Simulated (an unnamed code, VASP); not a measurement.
# What r²SCAN cost for Nb3Ag

The system is a crystal of composition Nb3Ag. A relaxation of cell and atoms at the r²SCAN level (4 atoms, 6×6×6 k mesh) needed 58 s in the unnamed code, on 2 threads of an Arm Neoverse V2, building on an earlier run.

Starting cell: 4 atoms, space group Pm-3m, edges of 5.005 Å, angles of 90°, 31.35 Å³ per atom. Relaxation of cell and atoms, run with the unnamed code. Further output: DOS, Bader charges, populations and fields on a grid. Settings: plane waves to 500 eV with PAW; a 6×6×6 k mesh; no spin polarisation; started from an earlier run. r²SCAN took 58 s on 2 threads of an Arm Neoverse V2. Result: relaxed volume 17.76 Å³/atom, no gap.

Starting cell: 4 atoms, space group Pm-3m, edges of 4.149 Å, angles of 90°, 17.86 Å³ per atom. Relaxation of cell and atoms, computed with VASP 6.6.1. Settings: plane waves to 500 eV with PAW (Ag, Nb_sv); a 12×12×12 k mesh; no spin polarisation; PBE. Result: relaxed volume 17.91 Å³/atom, no gap.

The r²SCAN run was launched with `dft run input.yaml --threads 2 --pin off --max-ram 2560MiB --backend cpu --events-out ev --progress --plain --runs-dir out`.

Times are wall-clock times, each measured once on a shared host, where other jobs can slow it. The times of the unnamed code are those of a development build of December 2026. The results hold for the settings shown, and need not be converged.
